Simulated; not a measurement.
MoZn16Si15P32 at 2 levels of theory: results, times and hardware

The system is a supercell of composition MoZn16Si15P32 with a charge of −1 per cell. A run at the HSE06 level (64 atoms, 1×1×1 shifted k mesh) finished in 54 s, on one NVIDIA GB300 GPU and 8 threads of an Arm Neoverse V2. Every run below took under a minute.

Cell: 64 atoms, edges of 10.705, 10.705 and 10.445 Å, angles of 90°, 18.70 Å³ per atom. Single point with forces, populations and analysis of states, computed with an electronic-structure code. Settings: plane waves to 420 eV with PAW; a 1×1×1 shifted k mesh; spin-polarised; symmetry off. HSE06 took 54 s on one NVIDIA GB300 GPU and 8 threads of an Arm Neoverse V2. Result: largest force 0.397 eV/Å.

At one k point in this cell, the results of HSE06 may be off.

Starting cell: 64 atoms, edges of 10.705, 10.705 and 10.445 Å, angles of 90°, 18.70 Å³ per atom. Its atoms' positions may differ from those above. Relaxation of the atoms, run with an electronic-structure code. Further output: populations. Settings: plane waves to 420 eV with PAW; a 1×1×1 shifted k mesh; spin-polarised; symmetry off. PBEsol took 14 s on one NVIDIA GB300 GPU and 8 threads of an Arm Neoverse V2. Result: gap 0.36 eV, net moment 1.00 μB.

The HSE06 run was launched with:
    dft run in.yaml --threads 8 --pin off --max-ram 118750MiB --runs-dir r --events-out ev --progress --plain --backend cuda --devices 0,

Times are wall-clock times, each measured once on a host shared with other jobs, which makes it rough. Other jobs may have used the GPU too. The program was a development build of December 2026, and later builds may differ in speed. With spin, its times can include a search for a lower state. Gaps lie between the cell's highest filled and lowest empty level on the k mesh. Results belong to these settings; their convergence is not shown here.
